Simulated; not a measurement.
# What PBE and r²SCAN cost for ZrBr3

The system is a crystal of composition ZrBr3. A relaxation of cell and atoms at the r²SCAN level (4 atoms, 6×6×4 k mesh) took 39 s, on 1 thread of a virtual AMD Turin (Zen 5). Every run below took under five minutes.

Starting cell: 4 atoms, space group P6/mmm, edges of 5.264, 5.264 and 5.556 Å, angles of 90°, 90° and 120°, 33.34 Å³ per atom. Relaxations of cell and atoms, computed with an electronic-structure code. Settings: no spin polarisation.
- PBE (plane waves to 420 eV with PAW; 12×12×8 mesh): 85 s on 1 thread of an Arm Neoverse V1; relaxed volume 30.03 Å³/atom, no gap
- r²SCAN (plane waves to 500 eV with PAW; 6×6×4 mesh): 39 s on 1 thread of a virtual AMD Turin (Zen 5); relaxed volume 29.74 Å³/atom, no gap

No ratio is drawn from the two times, since the runs differ in hardware and settings.

The r²SCAN run was launched with `dft run input.yaml --threads 1 --pin off --max-ram 3072MiB --backend cpu --events-out ev --progress --plain --runs-dir out`.

Each time is the wall time of a single run on a shared host, where other jobs can slow it. The times of the program are those of a development build of December 2026. Results belong to these settings; their convergence is not shown here.
